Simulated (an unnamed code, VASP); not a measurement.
# What r²SCAN cost for K3LiCl4

The system is a crystal of composition K3LiCl4. A relaxation of cell and atoms at the r²SCAN+rVV10 level (8 atoms, 4×4×4 k mesh) took 17 s in the unnamed code, on 4 threads of an Arm Neoverse V1.

Starting cell: 8 atoms, space group I-43m, edges of 6.422 Å, angles of 109.5°, 25.48 Å³ per atom. Relaxation of cell and atoms, computed with the unnamed code. Settings: plane waves to 500 eV with PAW; a 4×4×4 k mesh; no spin polarisation. r²SCAN+rVV10 took 17 s on 4 threads of an Arm Neoverse V1. Result: relaxed volume 25.34 Å³/atom, gap 6.02 eV.

The cell is the same as at the start above. Single point with forces and stress, computed with VASP 6.6.1. Settings: plane waves to 750 eV with PAW (Cl, K_sv, Li_sv); a 4×4×4 k mesh; no spin polarisation. PBEsol result: gap 5.15 eV, pressure 0.1 GPa.

The r²SCAN+rVV10 run was launched with `dft run input.yaml --threads 4 --pin off --max-ram 4608MiB --backend cpu --events-out ev --progress --plain --runs-dir out`.

Times are wall-clock times, each measured once on a shared host, where other jobs can slow it. The times of the unnamed code are those of a development build of December 2026. Gaps are read on the k mesh, which can miss the band edges. The results hold for the settings shown, and need not be converged.
